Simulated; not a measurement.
# Ge2O2: results and run times by method

Ge2O2 has 4 atoms, and is taken here as neutral and with spin multiplicity 1. A run at the CCSD(T)/ANO-RCC-VTZP level (146 basis functions) took 21 s, on 4 threads of an Arm Neoverse V2.

Neighbour distances: Ge–Ge 2.71 Å, Ge–O 1.86 Å. Single points, computed with an electronic-structure code. Settings: no search from other starts. Hardware for each run: 4 threads of an Arm Neoverse V2.

| Method | Basis | Energy (hartree) | Correlation energy (hartree) | HOMO–LUMO gap (eV) | Wall time | Notes |
| --- | --- | --- | --- | --- | --- | --- |
| BLYP-D4 | def2-TZVP (158 functions) | −4304.74163 | – | 2.69 | 1.1 s | started from an earlier run |
| revPBE-D4 | def2-TZVP (158 functions) | −4304.25909 | – | 2.75 | 1.1 s | started from an earlier run |
| r²SCAN-D4 | def2-TZVP (158 functions) | −4304.51877 | – | 3.04 | 2.5 s | started from an earlier run |
| HF | 6-31G (72 functions) | −4299.80217 | – | 9.76 | 0.40 s |  |
| CAM-B3LYP-D4 | def2-TZVP (158 functions) | −4304.81003 | – | 6.91 | 1.9 s | started from an earlier run |
| HSE06-D4 | def2-TZVP (158 functions) | −4303.92174 | – | 3.85 | 1.8 s | started from an earlier run |
| PBE0-D4 | def2-TZVP (158 functions) | −4303.92653 | – | 4.62 | 1.6 s | started from an earlier run |
| B2PLYP | def2-TZVP (158 functions) | −4303.79210 | – | – | 3.0 s | 20 frozen orbitals; started from an earlier run |
| MP2 | def2-TZVP (158 functions) | −4301.53228 | −0.92854 | – | 1.6 s | 20 frozen orbitals; started from an earlier run |
| RPA@PBE | def2-TZVP (158 functions) | −4301.89157 | −1.37558 | – | 2.2 s | 20 frozen orbitals; started from an earlier run |
| CCSD(T) | ANO-RCC-VTZP (146 functions) | −4346.05715 | −1.86883 | – | 21 s | no frozen orbitals |

No ratio to BLYP-D4/def2-TZVP is drawn for the higher levels, because of different settings or a start from an earlier run.

The CCSD(T)/ANO-RCC-VTZP run was launched with `dft run in.yaml --threads 4 --pin off --events-out ev --progress --plain --max-ram 3916MiB`.

Each time is the wall time of a single run on a shared host, where other jobs can slow it. The program was a development build of December 2026, and later builds may differ in speed. Results belong to these settings; their convergence is not shown here.
